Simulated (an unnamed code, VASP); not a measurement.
LaIr2Si2: results and run times by method

The system is a crystal of composition LaIr2Si2. A run at the HSE06 level (5 atoms, 8×8×8 k mesh) took 6.8 min in the unnamed code, on 4 threads of an AMD EPYC (Zen 3).

Cell: 5 atoms, space group I4/mmm, edges of 5.954 Å, angles of 139.3°, 139.3° and 58.9°, 17.78 Å³ per atom. Single points with forces, stress, populations and fields on a grid, run with the unnamed code. Settings: no spin polarisation. Hardware for each run: 4 threads of an AMD EPYC (Zen 3).

Method  Basis        k mesh    Gap (eV)  Pressure (GPa)  Largest force (eV/Å)  Wall time  Notes
PBE     PAW, 420 eV  10×10×10  none      0.0             0.000                 82 s       also bands on a path, DOS and Bader charges
r²SCAN  PAW, 500 eV  10×10×10  none      −2.1            0.387                 24 s
HSE06   PAW, 420 eV  8×8×8     none      −4.4            0.468                 6.8 min

No ratio to PBE is drawn for r²SCAN or HSE06, since the runs differ in settings.

Starting cell: 5 atoms, space group I4/mmm, edges of 5.885 Å, angles of 139.3°, 139.3° and 58.9°, 17.18 Å³ per atom. Relaxations of cell and atoms, run with VASP 6.6.1. Settings: a 10×10×10 k mesh; no spin polarisation.

Method     Basis                     Relaxed volume (Å³/atom)  Gap (eV)  Hardware
PBEsol     PAW (Ir, La, Si), 500 eV  17.25                     none      1 MPI rank, Intel Xeon
r²SCAN-D4  PAW (Ir, La, Si), 550 eV  17.45                     none      1 MPI rank, Intel Xeon (Emerald Rapids)

Starting cell: 5 atoms, space group I4/mmm, edges of 5.907 Å, angles of 139.4°, 139.4° and 58.7°, 17.28 Å³ per atom. Relaxation at fixed volume, run with the unnamed code. Settings: plane waves to 420 eV with PAW; an 8×8×8 k mesh; no spin polarisation. HSE06 took 13 min on 4 threads of an Arm Neoverse V2. Result: no gap.

The HSE06 (single point) run was launched with:
    dft run input.yaml --threads 4 --pin off --max-ram 8192MiB --backend cpu --events-out ev --progress --plain --runs-dir out

Times are wall-clock times, each measured once on a shared host, where other jobs can slow it. The times of the unnamed code are those of a development build of December 2026. Results belong to these settings; their convergence is not shown here.
